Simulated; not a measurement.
# PtZn3: results and run times by method

The system is a crystal of composition PtZn3. A relaxation of cell and atoms at the r²SCAN level (4 atoms, 12×12×12 k mesh) took 47 s, on 1 thread of a virtual AMD Turin (Zen 5).

Starting cell: 4 atoms, space group Pm-3m, edges of 3.809 Å, angles of 90°, 13.82 Å³ per atom. Relaxations of cell and atoms, run with an electronic-structure code. Settings: no spin polarisation.
- PBE (plane waves to 420 eV with PAW; 4×4×4 mesh): 2.7 s on 1 thread of an Intel Xeon 6975P-C (Granite Rapids); relaxed volume 14.47 Å³/atom, no gap
- r²SCAN (plane waves to 500 eV with PAW; 12×12×12 mesh): 47 s on 1 thread of a virtual AMD Turin (Zen 5); relaxed volume 13.97 Å³/atom, no gap

No cost ratio is given, since the runs differ in hardware and settings.

The r²SCAN run was launched with `dft run input.yaml --threads 1 --pin off --max-ram 3072MiB --backend cpu --events-out ev --progress --plain --runs-dir out`.

Times are wall-clock times, each measured once on a host shared with other jobs, which makes it rough. The program was a development build of December 2026, and later builds may differ in speed. The results hold for the settings shown, and need not be converged.
